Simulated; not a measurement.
# How long does CCSD(T) take for C5H3FN2?

C5H3FN2 (SMILES C#Cc1[nH]ncc1F) has 11 atoms, and is taken here as neutral and with spin multiplicity 1. A run at the CCSD(T)/def2-SVP level (127 basis functions) needed 34 s, on 2 threads of an Arm Neoverse V2. Every run below took under a minute.

Neighbour distances include: C–F 1.32 Å, N–N 1.33 Å, C–N 1.34 to 1.37 Å, C–C 1.22 to 1.41 Å. Single points, run with an electronic-structure code. Hardware for each run: 2 threads of an Arm Neoverse V2.
- MP2 (def2-TZVPP, 290 functions; 8 frozen orbitals): 11 s; energy −400.87708 hartree, correlation energy −1.41596 hartree
- CCSD(T) (def2-SVP, 127 functions; 8 frozen orbitals): 34 s; energy −400.21365 hartree, correlation energy −1.21617 hartree

No cost ratio is given, since the runs differ in settings.

Another geometry was used too. Neighbour distances include: C–F 1.34 Å, N–N 1.32 Å, C–N 1.32 to 1.36 Å, C–C 1.20 to 1.40 Å. Single point, run with an electronic-structure code. Settings: def2-SVP (127 functions); no search from other starts. r²SCAN-D4 took 1.9 s on 2 threads of an Arm Neoverse V2. Result: energy −401.06658 hartree, HOMO–LUMO gap 4.51 eV.

The CCSD(T)/def2-SVP run was launched with `dft run input.yaml --threads 2 --pin off --max-ram 5220MiB --events-out events.jsonl --progress --plain --runs-dir runs`.

Each time is the wall time of a single run on a shared host, where other jobs can slow it. The program was a development build of December 2026, and later builds may differ in speed. Unless noted, its times include a search for a lower state from other starts. The results hold for the settings shown, and need not be converged.
